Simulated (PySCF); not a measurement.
# C18H15OP at 2 levels of theory: results, times and hardware

C18H15OP (SMILES O=P(c1ccccc1)(c1ccccc1)c1ccccc1) has 35 atoms, and is taken here as neutral and with spin multiplicity 1. An NMR calculation at the PBE0/pcSseg-2 level (937 basis functions) took 2.3 min in PySCF, on 4 threads of an Arm Neoverse V1.

Neighbour distances: P–O 1.50 Å, C–P 1.82 Å, C–C 1.39 to 1.40 Å, C–H 1.09 Å. NMR calculations, computed with PySCF 2.14.0 (with in-house routines). Settings: pcSseg-2 (937 functions); density fitting. Each one ran with 4 threads of an Arm Neoverse V1.

| Method | Mean C shielding (ppm) | Mean H shielding (ppm) | HOMO–LUMO gap (eV) | Wall time |
| --- | --- | --- | --- | --- |
| KT3 | 52.0 | 23.80 | 4.19 | 69 s |
| PBE0 | 42.7 | 23.37 | 6.15 | 2.3 min |

No ratio is drawn from the two times, since the runs differ in settings.

Times are wall-clock times, each measured once on a host shared with other jobs, which makes it rough. The results hold for the settings shown, and need not be converged.
